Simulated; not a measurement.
# How long does r²SCAN take for LiLa8In3Ge8?

The system is a crystal of composition LiLa8In3Ge8. A relaxation of cell and atoms at the r²SCAN level (20 atoms, 6×6×6 k mesh) needed 16 min, on 4 threads of an Intel Xeon at 2.7 GHz.

Starting cell: 20 atoms, space group I4/m, edges of 8.830, 8.888 and 8.888 Å, angles of 75.7°, 60.2° and 60.2°, 26.27 Å³ per atom. Relaxations of cell and atoms, computed with an electronic-structure code. Settings: a 6×6×6 k mesh; no spin polarisation.

| Method | Basis | Relaxed volume (Å³/atom) | Gap (eV) | Wall time | Hardware | Notes |
| --- | --- | --- | --- | --- | --- | --- |
| PBE | PAW, 420 eV | 26.28 | none | 5.7 min | 4 threads, Intel Xeon Platinum 8488C (Sapphire Rapids) | also fields on a grid |
| PBEsol | PAW, 420 eV | 25.02 | none | 2.2 min | 4 threads, AMD EPYC 9R45 (Zen 5) |  |
| r²SCAN | PAW, 500 eV | 26.19 | none | 16 min | 4 threads, Intel Xeon at 2.7 GHz |  |

No ratio to PBE is drawn for r²SCAN, since the runs differ in hardware and settings.

The r²SCAN run was launched with `dft run input.yaml --threads 4 --pin off --max-ram 10240MiB --backend cpu --events-out ev --progress --plain --runs-dir out`.

Times are wall-clock times, each measured once on a shared host, where other jobs can slow it. The program was a development build of December 2026, and later builds may differ in speed. The results hold for the settings shown, and need not be converged.
